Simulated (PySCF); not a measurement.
# DyNH3 at 2 levels of theory: results, times and hardware

DyNH3 has 5 atoms, and is taken here with a charge of +2 and with spin multiplicity 1. A run at the ωB97X level (60 basis functions) finished in 1.8 s in PySCF, on 2 threads of an Arm Neoverse V2, building on an earlier run.

Neighbour distances: Dy–N 2.54 Å, N–H 1.03 Å. Single points with forces, run with PySCF 2.14.0. Settings: Dy lcecp-0-SVP with ECP56, N def2-SVP, H def2-SVP (60 functions); density fitting; 10 f electrons in the core, outside the multiplicity; started from an earlier run. Each one ran with 2 threads of an Arm Neoverse V2.
- TPSS: 2.2 s; energy −86.89534 hartree, HOMO–LUMO gap 6.14 eV
- ωB97X: 1.8 s; energy −86.88900 hartree, HOMO–LUMO gap 12.73 eV

No cost ratio is given, because of a start from an earlier run.

The ωB97X run was launched with `OMP_NUM_THREADS=2 python run.py`.

Times are wall-clock times, each measured once on a shared host, where other jobs can slow it. The results hold for the settings shown, and need not be converged.
